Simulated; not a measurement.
# Si30C: results and run times by method

The system is a supercell of composition Si30C. A run at the HSE06 level (31 atoms, 1×1×1 shifted k mesh) finished in 36 s, on 8 threads of an Intel Xeon Platinum 8488C (Sapphire Rapids), building on an earlier run.

Cell: 31 atoms, edges of 9.474 Å, angles of 109.5°, 21.12 Å³ per atom. Single points with forces, run with an electronic-structure code. Settings: a 1×1×1 shifted k mesh; spin-polarised; total moment held. Hardware for each run: 8 threads of an Intel Xeon Platinum 8488C (Sapphire Rapids).

| Method | Basis | Gap (eV) | Largest force (eV/Å) | Net moment (μB) | Wall time | Notes |
| --- | --- | --- | --- | --- | --- | --- |
| LDA | PAW (an earlier set), 420 eV | none | 0.195 | 2.00 | 3.6 s |  |
| PBE | PAW (an earlier set), 550 eV | none | 0.009 | 2.00 | 7.2 s |  |
| r²SCAN | PAW (an earlier set), 500 eV | 0.29 | 0.165 | 2.00 | 7.7 s |  |
| HSE06 | PAW (an earlier set), 420 eV | – | 0.140 | – | 36 s | started from an earlier run; also populations, field gradients and analysis of states |

No ratio to PBE is drawn for r²SCAN or HSE06, since the runs differ in settings. At one k point in this cell, the results of HSE06 may be off.

The HSE06 run was launched with `dft run input.yaml --threads 8 --pin off --max-ram 18841MiB --backend cpu --events-out ev --progress --plain --runs-dir out`.

Times are wall-clock times, each measured once on a host shared with other jobs, which makes it rough. The program was a development build of December 2026, and later builds may differ in speed. With spin, its times can include a search for a lower state. Gaps lie between the cell's highest filled and lowest empty level on the k mesh. The 1×1×1 mesh is coarse, and a denser one would cost more. Results belong to these settings; their convergence is not shown here.
